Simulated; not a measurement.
What PBE and CCSD(T) cost for C2H7FOSi

C2H7FOSi (SMILES COC[SiH2]F) has 12 atoms, and is taken here as neutral and with spin multiplicity 1. A run at the CCSD(T)/def2-TZVPP level (264 basis functions) finished in 91 s, on 4 threads of an Intel Xeon Platinum 8559C (Emerald Rapids).

Neighbour distances include: Si–F 1.60 Å, Si–C 1.88 Å, C–O 1.40 to 1.41 Å, Si–H 1.48 to 1.49 Å. Single points, run with an electronic-structure code. Each one ran with 4 threads of an Intel Xeon Platinum 8559C (Emerald Rapids).

Method     Basis                       Energy (hartree)  Correlation energy (hartree)  HOMO–LUMO gap (eV)  Dipole (D)  Wall time  Notes
PBE-D4     def2-TZVPP (264 functions)  −544.70348        –                             5.16                2.19        1.7 s      also forces
r²SCAN-D4  def2-TZVPP (264 functions)  −544.98406        –                             5.89                2.26        2.8 s      also forces
PBE0-D4    def2-TZVPP (264 functions)  −544.74585        –                             7.54                –           1.9 s
ωB97M-V    def2-TZVPP (264 functions)  −545.02036        –                             11.54               2.33        6.5 s      also forces
ωB97X-V    def2-TZVPP (264 functions)  −545.01195        –                             11.96               –           4.6 s
B2PLYP     def2-TZVPP (264 functions)  −544.84046        –                             –                   –           3.5 s      9 frozen orbitals
MP2        def2-QZVPP (508 functions)  −544.26135        −1.03402                      –                   –           19 s       9 frozen orbitals
CCSD(T)    def2-TZVPP (264 functions)  −544.24033        −1.03465                      –                   –           91 s       9 frozen orbitals

At the same numerical settings on the same kind of machine, r²SCAN-D4/def2-TZVPP took about 1.6 times as long as PBE-D4/def2-TZVPP, and ωB97M-V/def2-TZVPP about 3.8 times. No ratio to PBE-D4/def2-TZVPP is drawn for the other higher levels, since the runs differ in settings.

The CCSD(T)/def2-TZVPP run was launched with:
    dft run in.yaml --threads 4 --pin off --events-out ev --progress --plain --max-ram 10444MiB

Times are wall-clock times, each measured once on a shared host, where other jobs can slow it. The program was a development build of December 2026, and later builds may differ in speed. Unless noted, its times include a search for a lower state from other starts. Results belong to these settings; their convergence is not shown here.
